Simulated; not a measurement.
# The cost of calculations on CCuNaS

CCuNaS has 4 atoms, and is taken here as neutral and with spin multiplicity 1. A run at the r²SCAN-D4/def2-SVP level (78 basis functions) took 5.7 s, on 1 thread of an Arm Neoverse V1. Every run below took under ten seconds.

Neighbour distances: Na–Cu 2.46 Å, Na–S 3.30 Å, C–S 1.53 Å, Na–C 2.41 Å. Single points, run with an electronic-structure code. Each run used 1 thread of an Arm Neoverse V1.

| Method | Basis | Energy (hartree) | Wall time | Notes |
| --- | --- | --- | --- | --- |
| r²SCAN-D4 | def2-SVP (78 functions) | −2238.47019 | 5.7 s | no search from other starts |
| HF | STO-3G (41 functions) | −2210.59749 | 3.6 s |  |

No cost ratio is given, since the runs differ in settings.

The r²SCAN-D4/def2-SVP run was launched with `dft run input.yaml --threads 1 --pin off --max-ram 2610MiB --events-out events.jsonl --progress --plain --runs-dir runs`.

Times are wall-clock times, each measured once on a host shared with other jobs, which makes it rough. The program was a development build of December 2026, and later builds may differ in speed. Unless noted, its times include a search for a lower state from other starts. The results hold for the settings shown, and need not be converged.
